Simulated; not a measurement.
What PBEsol and HSE06 cost for Li63VO32

The system is a supercell of composition Li63VO32 with a charge of +4 per cell. A run at the HSE06 level (96 atoms, 1×1×1 shifted k mesh) needed 4.0 min, on 7 threads of an Arm Neoverse V2.

Starting cell: 96 atoms, edges of 9.160 Å, angles of 90°, 8.01 Å³ per atom. Relaxation of the atoms, computed with an electronic-structure code. Further output: populations. Settings: plane waves to 420 eV with PAW; a 1×1×1 shifted k mesh; no spin polarisation; symmetry off. PBEsol took 54 s on 7 threads of an Arm Neoverse V2. Result: gap 1.37 eV.

Cell: 96 atoms, edges of 9.160 Å, angles of 90°, 8.01 Å³ per atom. Its atoms' positions may differ from those above. Single point with forces, populations and analysis of states, run with an electronic-structure code. Settings: plane waves to 420 eV with PAW; a 1×1×1 shifted k mesh; no spin polarisation; symmetry off. HSE06 took 4.0 min on 7 threads of an Arm Neoverse V2. Result: gap 2.75 eV, largest force 0.718 eV/Å.

The forces show that the atoms are well away from equilibrium.

The HSE06 run was launched with:
    dft run in.yaml --threads 7 --pin off --max-ram 13300MiB --runs-dir r --events-out ev --progress --plain

Each time is the wall time of a single run on a shared host, where other jobs can slow it. The program was a development build of December 2026, and later builds may differ in speed. Gaps lie between the cell's highest filled and lowest empty level on the k mesh. The results hold for the settings shown, and need not be converged.
